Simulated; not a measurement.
# What HF and r²SCAN cost for CHLiOZn

CHLiOZn has 5 atoms, and is taken here as neutral and with spin multiplicity 1. A run at the r²SCAN-D4/def2-SVP level (73 basis functions) needed 3.6 s, on 1 thread of an Arm Neoverse N1. Every run below took under ten seconds.

Neighbour distances include: Li–Zn 2.58 Å, C–O 1.14 Å, Li–O 2.38 Å, Li–C 2.17 Å. Single points, run with an electronic-structure code. Each one ran with 1 thread of an Arm Neoverse N1.
- r²SCAN-D4 (def2-SVP, 73 functions; no search from other starts): 3.6 s; energy −1900.31488 hartree
- HF (STO-3G, 34 functions): 1.1 s; energy −1876.34849 hartree

No cost ratio is given, since the runs differ in settings.

The r²SCAN-D4/def2-SVP run was launched with `dft run input.yaml --threads 1 --pin off --max-ram 2610MiB --events-out events.jsonl --progress --plain --runs-dir runs`.

Times are wall-clock times, each measured once on a host shared with other jobs, which makes it rough. The program was a development build of December 2026, and later builds may differ in speed. Unless noted, its times include a search for a lower state from other starts. Results belong to these settings; their convergence is not shown here.
